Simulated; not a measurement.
# CH10ClPSi3 at 3 levels of theory: results, times and hardware

CH10ClPSi3 (SMILES C[SiH](Cl)P([SiH3])[SiH3]) has 16 atoms, and is taken here as neutral and with spin multiplicity 1. A run at the CCSD(T)/def2-SVP level (154 basis functions) needed 25 s, on 4 threads of an Arm Neoverse V1. Every run below took under a minute.

Neighbour distances include: Si–Cl 2.09 Å, Si–P 2.25 to 2.27 Å, Si–C 1.87 Å, Si–H 1.49 Å. Single points, run with an electronic-structure code. Hardware for each run: 4 threads of an Arm Neoverse V1.

| Method | Basis | Energy (hartree) | Correlation energy (hartree) | Wall time | Notes |
| --- | --- | --- | --- | --- | --- |
| MP2 | def2-TZVPP (381 functions) | −1711.79100 | −0.90546 | 14 s | 26 frozen orbitals |
| CCSD(T) | def2-SVP (154 functions) | −1711.07702 | −0.82054 | 25 s | 26 frozen orbitals |

No cost ratio is given, since the runs differ in settings.

Another geometry was used too. Neighbour distances include: Si–Cl 2.03 Å, Si–P 2.23 Å, Si–C 1.90 Å, Si–H 1.46 Å. Single point, run with an electronic-structure code. Settings: def2-SVP (154 functions); no search from other starts. r²SCAN-D4 took 2.6 s on 4 threads of an Arm Neoverse V1. Result: energy −1713.52335 hartree.

The CCSD(T)/def2-SVP run was launched with `dft run input.yaml --threads 4 --pin off --max-ram 7830MiB --events-out events.jsonl --progress --plain --runs-dir runs`.

Times are wall-clock times, each measured once on a host shared with other jobs, which makes it rough. The times of the program are those of a development build of December 2026. Unless noted, its times include a search for a lower state from other starts. Results belong to these settings; their convergence is not shown here.
